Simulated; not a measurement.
Timings for Ge2NH4Cl: r²SCAN, CCSD(T) and more

Ge2NH4Cl (SMILES [NH2+]=[Ge-][GeH2][Cl]) has 8 atoms, and is taken here as neutral and with spin multiplicity 1. A run at the CCSD(T)/def2-SVP level (116 basis functions) finished in 19 s, on 2 threads of an Arm Neoverse V2.

Neighbour distances include: Ge–Ge 2.56 Å, Ge–Cl 2.24 Å, Ge–N 1.82 Å, Ge–H 1.56 Å. Single points, computed with an electronic-structure code. Each one ran with 2 threads of an Arm Neoverse V2.

Method   Basis                       Energy (hartree)  Correlation energy (hartree)  Wall time  Notes
MP2      def2-TZVPP (225 functions)  −4667.99771       −0.89592                      9.0 s      24 frozen orbitals
CCSD(T)  def2-SVP (116 functions)    −4667.14451       −0.79894                      19 s       24 frozen orbitals

No ratio is drawn from the two times, since the runs differ in settings.

Another geometry was used too. Neighbour distances include: Ge–Ge 2.54 Å, Ge–Cl 2.16 Å, Ge–N 1.79 Å, Ge–H 1.55 to 1.56 Å. Single point, computed with an electronic-structure code. Settings: def2-SVP (116 functions); no search from other starts. r²SCAN-D4 took 2.7 s on 2 threads of an Arm Neoverse V2. Result: energy −4670.63176 hartree, HOMO–LUMO gap 2.93 eV.

The CCSD(T)/def2-SVP run was launched with:
    dft run input.yaml --threads 2 --pin off --max-ram 4350MiB --events-out events.jsonl --progress --plain --runs-dir runs

Times are wall-clock times, each measured once on a shared host, where other jobs can slow it. The times of the program are those of a development build of December 2026. Unless noted, its times include a search for a lower state from other starts. The results hold for the settings shown, and need not be converged.
